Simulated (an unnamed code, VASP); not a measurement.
# How long does r²SCAN take for Mg2HfSe4?

The system is a crystal of composition Mg2HfSe4. A relaxation of cell and atoms at the r²SCAN+rVV10 level (7 atoms, 4×6×4 k mesh) needed 2.5 min in the unnamed code, on 4 threads of an Arm Neoverse V1.

Starting cell: 7 atoms, space group P2/m, edges of 6.523, 3.841 and 6.478 Å, angles of 90°, 105.8° and 90°, 22.31 Å³ per atom. Relaxation of cell and atoms, computed with the unnamed code. Further output: fields on a grid. Settings: plane waves to 500 eV with PAW; a 4×6×4 k mesh; no spin polarisation. r²SCAN+rVV10 took 2.5 min on 4 threads of an Arm Neoverse V1. Result: relaxed volume 22.55 Å³/atom, gap 0.59 eV.

The cell is the same as at the start above. Single point with forces, stress and fields on a grid, run with VASP 6.6.1. Settings: plane waves to 520 eV with PAW (Hf_pv, Mg, Se); a 4×6×4 k mesh; no spin polarisation; PBEsol. Result: gap 0.23 eV, pressure −0.2 GPa, largest force 0.031 eV/Å.

The r²SCAN+rVV10 run was launched with `dft run input.yaml --threads 4 --pin off --max-ram 4608MiB --backend cpu --events-out ev --progress --plain --runs-dir out`.

Times are wall-clock times, each measured once on a shared host, where other jobs can slow it. The times of the unnamed code are those of a development build of December 2026. Gaps are read on the k mesh, which can miss the band edges. Results belong to these settings; their convergence is not shown here.
